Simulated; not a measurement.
# AlPF6: results and run times by method

AlPF6 (SMILES [F][Al-]([F])([F])[P+](F)(F)F) has 8 atoms, and is taken here as neutral and with spin multiplicity 1. A run at the CCSD(T)/def2-TZVPP level (270 basis functions) took 2.7 min, on 4 threads of an AMD EPYC 9R45 (Zen 5). Every run below took under five minutes.

Neighbour distances: Al–P 2.54 Å, P–F 1.54 Å, Al–F 1.64 Å. Single points, run with an electronic-structure code. Each run used 4 threads of an AMD EPYC 9R45 (Zen 5).

| Method | Basis | Energy (hartree) | Correlation energy (hartree) | HOMO–LUMO gap (eV) | Dipole (D) | Wall time | Notes |
| --- | --- | --- | --- | --- | --- | --- | --- |
| BLYP-D4 | def2-TZVPP (270 functions) | −1183.47930 | – | 6.75 | – | 0.85 s |  |
| revPBE-D4 | def2-TZVPP (270 functions) | −1183.17166 | – | 6.70 | – | 0.85 s |  |
| B97M-V | def2-TZVPP (270 functions) | −1183.13051 | – | 7.36 | – | 2.8 s |  |
| r²SCAN-D4 | def2-TZVPP (270 functions) | −1183.21008 | – | 7.28 | 3.11 | 1.9 s | also forces |
| HSE06-D4 | def2-TZVPP (270 functions) | −1182.65076 | – | 8.50 | – | 1.7 s |  |
| PBE0-D4 | def2-TZVPP (270 functions) | −1182.68723 | – | 9.29 | – | 1.5 s |  |
| ωB97X-V | def2-TZVPP (270 functions) | −1183.19905 | – | 13.97 | – | 3.4 s |  |
| PBE-QIDH | def2-TZVPP (270 functions) | −1182.44997 | – | – | – | 2.6 s | 16 frozen orbitals |
| MP2 | def2-QZVPP (482 functions) | −1181.88396 | −1.88177 | – | – | 8.5 s | 16 frozen orbitals |
| RPA@PBE | def2-TZVPP (270 functions) | −1182.39536 | −2.55696 | – | – | 2.7 s | 16 frozen orbitals |
| CCSD(T) | def2-TZVPP (270 functions) | −1181.72349 | −1.76989 | – | – | 2.7 min | 16 frozen orbitals |

On like hardware and at like settings, PBE-QIDH/def2-TZVPP took about as long as B97M-V/def2-TZVPP, RPA@PBE/def2-TZVPP about as long and CCSD(T)/def2-TZVPP about 57 times as long. No ratio to B97M-V/def2-TZVPP is drawn for MP2/def2-QZVPP, since the runs differ in settings.

The CCSD(T)/def2-TZVPP run was launched with `dft run in.yaml --threads 4 --pin off --events-out ev --progress --plain --max-ram 11315MiB`.

Each time is the wall time of a single run on a shared host, where other jobs can slow it. The times of the program are those of a development build of December 2026. Unless noted, its times include a search for a lower state from other starts. Results belong to these settings; their convergence is not shown here.
